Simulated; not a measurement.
How long does PBE0 take for In4P4H14?

In4P4H14 has 22 atoms, and is taken here with a charge of −1 and with spin multiplicity 2. A run at the PBE0-D4/def2-TZVP level (432 basis functions) needed 17 s, on one NVIDIA H100 GPU and 2 threads of an AMD EPYC 7R13 (Zen 3). Every run below took under a minute.

Neighbour distances: In–P 2.59 to 2.71 Å, In–H 1.73 to 1.74 Å, P–H 1.43 to 1.44 Å. Single points, computed with an electronic-structure code. Settings: def2-TZVP (432 functions); unrestricted; no search from other starts; density fitting; core potential. Hardware for each run: one NVIDIA H100 GPU and 2 threads of an AMD EPYC 7R13 (Zen 3).

Method    Energy (hartree)  Wall time  Notes
PBE-D4    −2133.87187       6.5 s      started from an earlier run
BHLYP-D4  −2134.18554       13 s       started from an earlier run
PBE0-D4   −2133.99427       17 s

No ratio to PBE-D4 is drawn for BHLYP-D4 or PBE0-D4, because of different settings or a start from an earlier run. The highest filled level lies above zero in at least one run, where the extra charge is then held only by the finite basis.

The PBE0-D4 run was launched with:
    dft run in.yaml --threads 2 --pin off --events-out ev --progress --plain --max-ram 32768MiB --backend cuda --devices 0, --max-vram 18GiB

Each time is the wall time of a single run on a host shared with other jobs, which makes it rough. Other jobs may have used the GPU too. The program was a development build of December 2026, and later builds may differ in speed. The results hold for the settings shown, and need not be converged.
